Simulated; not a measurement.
# ZrH2: results and run times by method

ZrH2 has 3 atoms, and is taken here as neutral and with spin multiplicity 5, which need not be its ground state. A run at the RPA@PBE/def2-TZVPP level (84 basis functions) took 28 s, on 1 thread of an Arm Neoverse V1. Every run below took under five minutes.

Neighbour distances: Zr–H 1.96 Å. Single points, run with an electronic-structure code. Settings: unrestricted; core potential.

| Method | Basis | Energy (hartree) | Correlation energy (hartree) | Wall time | Hardware | Notes |
| --- | --- | --- | --- | --- | --- | --- |
| LDA | def2-TZVPP (84 functions) | −47.86499 | – | 11 s | 1 thread, Arm Neoverse V1 |  |
| PBE | def2-TZVPP (84 functions) | −48.02583 | – | 24 s | 1 thread, Arm Neoverse V1 |  |
| r²SCAN | def2-TZVPP (84 functions) | −48.04488 | – | 43 s | 1 thread, Arm Neoverse V1 |  |
| HF | def2-TZVPP (84 functions) | −47.50603 | – | 3.5 s | 1 thread, Arm Neoverse V1 |  |
| B3LYP | def2-TZVPP (84 functions) | −48.03962 | – | 21 s | 1 thread, Arm Neoverse V1 |  |
| PBE0 | def2-TZVPP (84 functions) | −48.00173 | – | 11 s | 1 thread, Arm Neoverse V1 |  |
| ωB97M-V | def2-TZVPP (84 functions) | −47.90258 | – | 64 s | 1 thread, Arm Neoverse V1 |  |
| B2PLYP | def2-TZVPP (84 functions) | −47.84592 | – | 14 s | 1 thread, Arm Neoverse V1 | 4 frozen orbitals |
| B2PLYP | def2-QZVPP (141 functions) | −47.84887 | – | 6.0 s | 1 × NVIDIA H100 + 2 threads, AMD EPYC 7R13 (Zen 3) | 4 frozen orbitals |
| RPA@PBE | def2-TZVPP (84 functions) | −47.70709 | −0.22654 | 28 s | 1 thread, Arm Neoverse V1 | 4 frozen orbitals |
| CCSD | def2-SVP (41 functions) | −47.55833 | −0.07062 | 2.3 s | 1 thread, Arm Neoverse V1 | 4 frozen orbitals |

No ratio to PBE/def2-TZVPP is drawn for the higher levels, because of different hardware or settings or searches for a lower state. The T1 diagnostic reaches 0.099, so coupled cluster is less dependable here than usual.

Another geometry was used too. Neighbour distances: Zr–H 1.97 to 2.36 Å. The geometry need not be a minimum. Single points, computed with an electronic-structure code. Settings: def2-SVP (41 functions); unrestricted; core potential. Each one ran with 1 thread of an Intel Xeon 6975P-C (Granite Rapids).

| Method | Energy (hartree) | Correlation energy (hartree) | Wall time | Notes |
| --- | --- | --- | --- | --- |
| PBE | −48.00261 | – | 7.5 s |  |
| MP2 | −47.65780 | −0.17919 | 0.39 s | no frozen orbitals; no search from other starts |
| CCSDT(Q) | −47.56192 | −0.06352 | 16 s | 4 frozen orbitals |

No ratio to PBE is drawn for MP2 or CCSDT(Q), because of different settings or searches for a lower state. The T1 diagnostic reaches 0.067, so coupled cluster is less dependable here than usual.

The RPA@PBE/def2-TZVPP run was launched with `dft run in.yaml --threads 1 --pin off --events-out ev --progress --plain --max-ram 2393MiB`.

Each time is the wall time of a single run on a host shared with other jobs, which makes it rough. Other jobs may have used the GPU too. The program was a development build of December 2026, and later builds may differ in speed. Unless noted, its times include a search for a lower state from other starts. Results belong to these settings; their convergence is not shown here.
